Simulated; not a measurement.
# InSi2H3Cl: results and run times by method

InSi2H3Cl (SMILES [SiH3][In]1[Si][Cl]->1) has 7 atoms, and is taken here as neutral and with spin multiplicity 2. A run at the r²SCAN-D4/def2-SVP level (95 basis functions) took 2.1 s, on 2 threads of an Intel Xeon 6975P-C (Granite Rapids). Every run below took under ten seconds.

Neighbour distances: In–Cl 2.74 Å, In–Si 2.67 to 2.80 Å, Si–Cl 2.33 Å, Si–H 1.48 to 1.49 Å. Single points, run with an electronic-structure code. Settings: unrestricted. Each run used 2 threads of an Intel Xeon 6975P-C (Granite Rapids).
- r²SCAN-D4 (def2-SVP, 95 functions; no search from other starts; core potential): 2.1 s; energy −1230.77599 hartree
- HF (STO-3G, 57 functions): 3.3 s; energy −6710.39891 hartree

No ratio is drawn from the two times, since the runs differ in settings.

The r²SCAN-D4/def2-SVP run was launched with `dft run input.yaml --threads 2 --pin off --max-ram 4350MiB --events-out events.jsonl --progress --plain --runs-dir runs`.

Times are wall-clock times, each measured once on a host shared with other jobs, which makes it rough. The times of the program are those of a development build of December 2026. Unless noted, its times include a search for a lower state from other starts. Results belong to these settings; their convergence is not shown here.
